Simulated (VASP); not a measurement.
# The cost of calculations on FrCl

The system is a crystal of composition FrCl. A run at the HSE06 level (2 atoms, 4×4×4 k mesh) finished in 8.1 min in VASP, with 1 MPI rank on an Intel Xeon. Every run below took under ten minutes.

Cell: 2 atoms, space group Fm-3m, edges of 5.111 Å, angles of 60°, 47.21 Å³ per atom. Single points, computed with VASP 6.6.1. Settings: no spin polarisation.

| Method | Basis | k mesh | Gap (eV) | Pressure (GPa) | Wall time | Hardware | Notes |
| --- | --- | --- | --- | --- | --- | --- | --- |
| PBE | PAW (Cl, Fr_sv), 500 eV | 4×4×4 | 4.22 | 0.0 | 51 s | 1 MPI rank, Intel Xeon Platinum 8259CL (Cascade Lake) |  |
| r²SCAN | PAW (Cl, Fr_sv), 550 eV | 6×6×6 | 4.76 | −0.4 | 98 s | 1 MPI rank, Intel Xeon |  |
| HSE06 | PAW (Cl, Fr_sv), 400 eV | 4×4×4 | 5.42 | −0.3 | 8.1 min | 1 MPI rank, Intel Xeon | also fields on a grid |

No ratio to PBE is drawn for r²SCAN or HSE06, since the runs differ in hardware and settings. The times of r²SCAN and HSE06 include a first step with PBE, which took 34 s and 13 s.

Each step of the HSE06 run was launched with `mpirun -np 1 vasp_std > vasp.out`.

Each time is the wall time of a single run on a shared host, where other jobs can slow it. Gaps are read on the k mesh, which can miss the band edges. The results hold for the settings shown, and need not be converged.
